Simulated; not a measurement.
# What PBE and PBE0 cost for Na2Cl2

Na2Cl2 has 4 atoms, and is taken here as neutral and with spin multiplicity 3, which need not be its ground state. A run at the PBE0-D4/def2-TZVP level (138 basis functions) took 12 s, on 4 threads of an Intel Xeon at 2.5 GHz. Every run below took under a minute.

Neighbour distances: Na–Cl 2.54 Å, Na–Na 3.17 Å. Single points, computed with an electronic-structure code. Settings: def2-TZVP (138 functions); unrestricted; no search from other starts. Each run used 4 threads of an Intel Xeon at 2.5 GHz.

| Method | Energy (hartree) | Wall time | Notes |
| --- | --- | --- | --- |
| PBE-D4 | −1244.43486 | 8.0 s | started from an earlier run |
| r²SCAN-D4 | −1244.91317 | 17 s | started from an earlier run |
| PBE0-D4 | −1244.52007 | 12 s |  |

No ratio to PBE-D4 is drawn for r²SCAN-D4 or PBE0-D4, because of different settings or a start from an earlier run.

The PBE0-D4 run was launched with `dft run in.yaml --threads 4 --pin off --events-out ev --progress --plain --max-ram 3916MiB`.

Each time is the wall time of a single run on a shared host, where other jobs can slow it. The program was a development build of December 2026, and later builds may differ in speed. The results hold for the settings shown, and need not be converged.
